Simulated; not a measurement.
# C2H10SeSi at 12 levels of theory: results, times and hardware

C2H10SeSi has 14 atoms, and is taken here as neutral and with spin multiplicity 1. A run at the CCSD(T)/def2-TZVPP level (292 basis functions) finished in 43 s, on 8 threads of an Intel Xeon 6975P-C (Granite Rapids). Every run below took under a minute.

Neighbour distances: Si–C 1.87 Å, Se–H 1.47 Å, Si–H 1.49 Å, C–H 1.09 Å. No bond of normal length joins C2H8Si and H2Se, which come within 2.35 Å. The geometry need not be a minimum. Single points, run with an electronic-structure code. Each one ran with 8 threads of an Intel Xeon 6975P-C (Granite Rapids).

| Method | Basis | Energy (hartree) | Correlation energy (hartree) | HOMO–LUMO gap (eV) | Wall time | Notes |
| --- | --- | --- | --- | --- | --- | --- |
| LDA | def2-TZVPP (292 functions) | −2767.91688 | – | – | 0.65 s |  |
| PBE-D4 | def2-TZVPP (292 functions) | −2772.69069 | – | – | 0.85 s |  |
| B97M-V | def2-TZVPP (292 functions) | −2772.81767 | – | – | 2.6 s |  |
| r²SCAN-D4 | def2-TZVPP (292 functions) | −2773.23365 | – | – | 1.4 s |  |
| HF | STO-3G (47 functions) | −2739.79186 | – | – | 0.10 s |  |
| B3LYP-D4 | def2-TZVPP (292 functions) | −2773.41208 | – | – | 1.1 s |  |
| PBE0-D4 | def2-TZVPP (292 functions) | −2772.81921 | – | 7.20 | 1.4 s |  |
| ωB97M-V | def2-TZVPP (292 functions) | −2773.09707 | – | – | 2.9 s |  |
| B2PLYP | def2-TZVPP (292 functions) | −2772.73803 | – | – | 2.2 s | 16 frozen orbitals |
| MP2 | def2-QZVPP (573 functions) | −2771.56937 | −1.12170 | – | 11 s | 16 frozen orbitals |
| RPA@PBE | def2-TZVPP (292 functions) | −2771.68589 | −1.35202 | – | 2.0 s | 16 frozen orbitals |
| CCSD(T) | def2-TZVPP (292 functions) | −2771.26332 | −0.87646 | – | 43 s | 16 frozen orbitals |

At the same numerical settings on the same kind of machine, B2PLYP/def2-TZVPP took about 0.85 times as long as B97M-V/def2-TZVPP, RPA@PBE/def2-TZVPP about 0.77 times and CCSD(T)/def2-TZVPP about 17 times. A ratio under one can come from fewer iterations or a quieter host. No ratio to B97M-V/def2-TZVPP is drawn for MP2/def2-QZVPP, since the runs differ in settings.

The CCSD(T)/def2-TZVPP run was launched with `dft run in.yaml --threads 8 --pin off --events-out ev --progress --plain --max-ram 19148MiB`.

Times are wall-clock times, each measured once on a host shared with other jobs, which makes it rough. The program was a development build of December 2026, and later builds may differ in speed. Unless noted, its times include a search for a lower state from other starts. The results hold for the settings shown, and need not be converged.
